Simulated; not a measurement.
# Timings for C8H4Nb: PBE, RPA@PBE and more

C8H4Nb has 13 atoms, and is taken here as neutral and with spin multiplicity 2. A run at the RPA@PBE/def2-TZVP level (312 basis functions) needed 30 s, on 4 threads of an Arm Neoverse V1, building on an earlier run. Every run below took under five minutes.

Neighbour distances: Nb–C 2.07 Å, C–C 1.24 Å, C–H 1.08 Å. Single points, computed with an electronic-structure code. Settings: unrestricted; no search from other starts; core potential. Hardware for each run: 4 threads of an Arm Neoverse V1.

| Method | Basis | Energy (hartree) | Correlation energy (hartree) | Wall time | Notes |
| --- | --- | --- | --- | --- | --- |
| PBE-D4 | def2-TZVP (312 functions) | −363.71640 | – | 20 s | started from an earlier run |
| r²SCAN-D4 | def2-TZVP (312 functions) | −363.92605 | – | 42 s | started from an earlier run |
| HF | def2-SVPD (226 functions) | −361.14623 | – | 48 s | also forces |
| B3LYP-D4 | def2-TZVP (312 functions) | −364.12455 | – | 34 s | started from an earlier run |
| PBE0-D4 | def2-TZVP (312 functions) | −363.67428 | – | 53 s | started from an earlier run; also forces |
| r²SCAN0-D4 | def2-TZVP (312 functions) | −363.81961 | – | 61 s | started from an earlier run |
| MP2 | def2-TZVP (312 functions) | −363.00948 | −1.50597 | 31 s | 8 frozen orbitals; started from an earlier run |
| RPA@PBE | def2-TZVP (312 functions) | −363.80531 | −2.43349 | 30 s | 8 frozen orbitals; started from an earlier run |

No ratio to PBE-D4/def2-TZVP is drawn for the higher levels, because of different settings or a start from an earlier run. ⟨S²⟩ of the unrestricted determinant reaches 1.48, against 0.75 for a pure spin state.

The RPA@PBE/def2-TZVP run was launched with `dft run in.yaml --threads 4 --pin off --events-out ev --progress --plain --max-ram 6963MiB`.

Each time is the wall time of a single run on a host shared with other jobs, which makes it rough. The program was a development build of December 2026, and later builds may differ in speed. The results hold for the settings shown, and need not be converged.
